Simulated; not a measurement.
Timings for Hf7WO16: PBE, HSE06 and more

The system is a supercell of composition Hf7WO16 with a charge of +1 per cell. A run at the HSE06 level (24 atoms, 1×1×1 shifted k mesh) finished in 51 s, on 8 threads of an Intel Xeon 6975P-C (Granite Rapids), building on an earlier run. Every run below took under a minute.

Cell: 24 atoms, edges of 7.192, 7.352 and 7.330 Å, angles of 58.7°, 60.8° and 60.5°, 11.41 Å³ per atom. Single points with forces, computed with an electronic-structure code. Settings: a 1×1×1 shifted k mesh; spin-polarised; total moment held. Each run used 8 threads of an Intel Xeon 6975P-C (Granite Rapids).

Method  Basis                         Gap (eV)  Largest force (eV/Å)  Net moment (μB)  Wall time  Notes
PBE     PAW (an earlier set), 550 eV  0.23      0.022                 1.00             3.8 s
r²SCAN  PAW (an earlier set), 500 eV  0.60      0.117                 1.00             7.4 s
HSE06   PAW (an earlier set), 420 eV  1.88      0.265                 1.00             51 s       started from an earlier run; also populations, field gradients and analysis of states

No ratio to PBE is drawn for r²SCAN or HSE06, since the runs differ in settings.

The HSE06 run was launched with:
    dft run input.yaml --threads 8 --pin off --max-ram 18841MiB --backend cpu --events-out ev --progress --plain --runs-dir out

Times are wall-clock times, each measured once on a host shared with other jobs, which makes it rough. The program was a development build of December 2026, and later builds may differ in speed. With spin, its times can include a search for a lower state. Gaps lie between the cell's highest filled and lowest empty level on the k mesh. The 1×1×1 mesh is coarse, and a denser one would cost more. The results hold for the settings shown, and need not be converged.
